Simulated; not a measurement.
# The cost of calculations on GaH2S2F

GaH2S2F (SMILES [F][Ga]([SH])[SH]) has 6 atoms, and is taken here as neutral and with spin multiplicity 3, which need not be its ground state. A run at the PBE0/def2-TZVPD level (204 basis functions) took 19 s, on 2 threads of an Arm Neoverse V2. Every run below took under a minute.

Neighbour distances: Ga–S 2.18 to 2.19 Å, Ga–F 1.75 Å, S–H 1.35 Å. Single point, computed with an electronic-structure code. Settings: def2-TZVPD (204 functions); unrestricted. PBE0 took 19 s on 2 threads of an Arm Neoverse V2. Result: energy −2821.67532 hartree.

Another geometry was used too. Neighbour distances: Ga–S 2.23 to 2.24 Å, Ga–F 1.77 Å, S–H 1.33 Å. Single point, computed with an electronic-structure code. Settings: def2-SVP (92 functions); unrestricted; no search from other starts. r²SCAN-D4 took 3.3 s on 2 threads of an Arm Neoverse V2. Result: energy −2821.56497 hartree.

The PBE0/def2-TZVPD run was launched with `dft run input.yaml --threads 2 --pin off --max-ram 5220MiB --events-out events.jsonl --progress --plain --runs-dir runs`.

Each time is the wall time of a single run on a host shared with other jobs, which makes it rough. The program was a development build of December 2026, and later builds may differ in speed. Unless noted, its times include a search for a lower state from other starts. The results hold for the settings shown, and need not be converged.
